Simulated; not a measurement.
# How long does CCSD(T) take for C2H8AlBO?

C2H8AlBO has 13 atoms, and is taken here as neutral and with spin multiplicity 3, which need not be its ground state. A run at the CCSD(T)/def2-SVP level (114 basis functions) finished in 34 s, on 2 threads of an Intel Xeon Platinum 8259CL (Cascade Lake). Every run below took under a minute.

Neighbour distances include: Al–O 1.71 Å, Al–C 1.94 to 2.20 Å, Al–B 2.13 Å, B–C 1.60 Å. Single points, run with an electronic-structure code. Settings: unrestricted. Hardware for each run: 2 threads of an Intel Xeon Platinum 8259CL (Cascade Lake).
- MP2 (def2-TZVPP, 278 functions; 9 frozen orbitals): 11 s; energy −422.67124 hartree, correlation energy −0.75888 hartree
- CCSD(T) (def2-SVP, 114 functions; 9 frozen orbitals): 34 s; energy −422.29954 hartree, correlation energy −0.68707 hartree

No ratio is drawn from the two times, since the runs differ in settings.

The CCSD(T)/def2-SVP run was launched with `dft run input.yaml --threads 2 --pin off --max-ram 5220MiB --events-out events.jsonl --progress --plain --runs-dir runs`.

Times are wall-clock times, each measured once on a shared host, where other jobs can slow it. The program was a development build of December 2026, and later builds may differ in speed. Unless noted, its times include a search for a lower state from other starts. The results hold for the settings shown, and need not be converged.
